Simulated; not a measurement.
# Timings for TaN2H5OClF: PBE and B3LYP

TaN2H5OClF has 11 atoms, and is taken here as neutral and with spin multiplicity 1. A geometry optimisation at the B3LYP-D4/def2-SVP level (131 basis functions) finished in 55 s, on 4 threads of an Arm Neoverse V1.

Neighbour distances at the start include: Ta–Cl 2.47 Å, Ta–F 1.93 Å, Ta–O 2.02 Å, Ta–N 2.16 Å. Geometry optimisation, run with an electronic-structure code. Settings: def2-SVP (131 functions); core potential. B3LYP-D4 took 55 s on 4 threads of an Arm Neoverse V1. Result: energy −804.74496 hartree, dipole 1.18 D.

Neighbour distances at the start include: Ta–Cl 2.47 Å, Ta–F 1.93 Å, Ta–O 2.02 Å, Ta–N 2.16 Å. Geometry optimisation, computed with an electronic-structure code. Settings: def2-SVP (131 functions); core potential. PBE took 51 s on 4 threads of an Arm Neoverse V2. Result: energy −804.23788 hartree, dipole 3.95 D.

The B3LYP-D4 run was launched with `dft run input.yaml --threads 4 --pin off --max-ram 5120MiB --backend cpu --events-out ev --progress --plain --runs-dir out`.

Times are wall-clock times, each measured once on a shared host, where other jobs can slow it. The program was a development build of December 2026, and later builds may differ in speed. Unless noted, its times include a search for a lower state from other starts. Results belong to these settings; their convergence is not shown here.
